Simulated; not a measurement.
# Timings for Ni16: PBE, r²SCAN and more

The system is a slab of composition Ni16. A run at the r²SCAN level (16 atoms, 7×7×1 k mesh) needed 71 s, on one NVIDIA H100 GPU and 4 threads of an AMD EPYC 7R13 (Zen 3). Every run below took under five minutes.

Cell: 16 atoms, edges of 4.978, 4.978 and 22.597 Å, angles of 90°, 90° and 60°. Single points with forces, run with an electronic-structure code. Settings: a 7×7×1 k mesh; spin-polarised. Each one ran with one NVIDIA H100 GPU and 4 threads of an AMD EPYC 7R13 (Zen 3).
- PBE (plane waves to 420 eV with PAW): 22 s; no gap, largest force 0.294 eV/Å, net moment 11.23 μB
- RPBE (plane waves to 420 eV with PAW): 16 s; no gap, largest force 0.302 eV/Å, net moment 11.36 μB
- r²SCAN (plane waves to 500 eV with PAW): 71 s; no gap, largest force 0.357 eV/Å, net moment 12.94 μB

No ratio to PBE is drawn for r²SCAN, since the runs differ in settings.

Each time is the wall time of a single run on a shared host, where other jobs can slow it. Other jobs may have used the GPU too. The program was a development build of December 2026, and later builds may differ in speed. The results hold for the settings shown, and need not be converged.
